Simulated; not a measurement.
# How long does CCSD(T) take for CuSiNHO?

CuSiNHO (SMILES [NH+]#[Si][O][Cu]) has 5 atoms, and is taken here with a charge of +1 and with spin multiplicity 1. A run at the CCSD(T)/def2-TZVP level (150 basis functions) finished in 3.5 min, on 1 thread of an AMD EPYC (Zen 3). Every run below took under five minutes.

Neighbour distances: Cu–O 1.88 Å, Si–O 1.54 Å, Si–N 1.54 Å, N–H 1.01 Å. Single points, computed with an electronic-structure code. Hardware for each run: 1 thread of an AMD EPYC (Zen 3).
- PBE0 (def2-TZVPD, 177 functions; also forces): 22 s; energy −2059.87958 hartree, HOMO–LUMO gap 4.85 eV
- CCSD(T) (def2-TZVP, 150 functions; 12 frozen orbitals): 3.5 min; energy −2058.73680 hartree, correlation energy −1.13569 hartree

No ratio is drawn from the two times, since the runs differ in settings.

Another geometry was used too. Neighbour distances: Cu–O 1.92 Å, Si–O 1.52 Å, Si–N 1.59 Å, N–H 1.02 Å. Single point, run with an electronic-structure code. Settings: def2-SVP (82 functions); no search from other starts. r²SCAN-D4 took 6.3 s on 1 thread of an AMD EPYC (Zen 3). Result: energy −2059.76933 hartree, HOMO–LUMO gap 2.37 eV.

The CCSD(T)/def2-TZVP run was launched with `dft run input.yaml --threads 1 --pin off --max-ram 2610MiB --events-out events.jsonl --progress --plain --runs-dir runs`.

Each time is the wall time of a single run on a shared host, where other jobs can slow it. The program was a development build of December 2026, and later builds may differ in speed. Unless noted, its times include a search for a lower state from other starts. The results hold for the settings shown, and need not be converged.
